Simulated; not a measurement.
# Hf32AsO63: results and run times by method

The system is a supercell of composition Hf32AsO63 with a charge of −1 per cell. A relaxation of the atoms at the HSE06 level (96 atoms, 1×1×1 shifted k mesh) needed 2.4 min, on one NVIDIA GB300 GPU and 8 threads of an Arm Neoverse V2. Every run below took under five minutes.

Starting cell: 96 atoms, edges of 10.192, 10.353 and 10.541 Å, angles of 90°, 99.6° and 90°, 11.42 Å³ per atom. Relaxation of the atoms, run with an electronic-structure code. Further output: populations and analysis of states. Settings: plane waves to 420 eV with PAW; a 1×1×1 shifted k mesh; no spin polarisation; symmetry off. HSE06 took 2.4 min on one NVIDIA GB300 GPU and 8 threads of an Arm Neoverse V2. Result: gap 3.20 eV.

Starting cell: 96 atoms, edges of 10.192, 10.353 and 10.541 Å, angles of 90°, 99.6° and 90°, 11.42 Å³ per atom. Its atoms' positions may differ from those above. Relaxation of the atoms, computed with an electronic-structure code. Further output: populations. Settings: plane waves to 420 eV with PAW; a 1×1×1 shifted k mesh; no spin polarisation; symmetry off. PBEsol took 23 s on one NVIDIA GB300 GPU and 8 threads of an Arm Neoverse V2. Result: gap 2.03 eV.

The HSE06 run was launched with `dft run in.yaml --threads 8 --pin off --max-ram 118750MiB --runs-dir r --events-out ev --progress --plain --backend cuda --devices 0,`.

Times are wall-clock times, each measured once on a host shared with other jobs, which makes it rough. Other jobs may have used the GPU too. The times of the program are those of a development build of December 2026. Gaps lie between the cell's highest filled and lowest empty level on the k mesh. The results hold for the settings shown, and need not be converged.
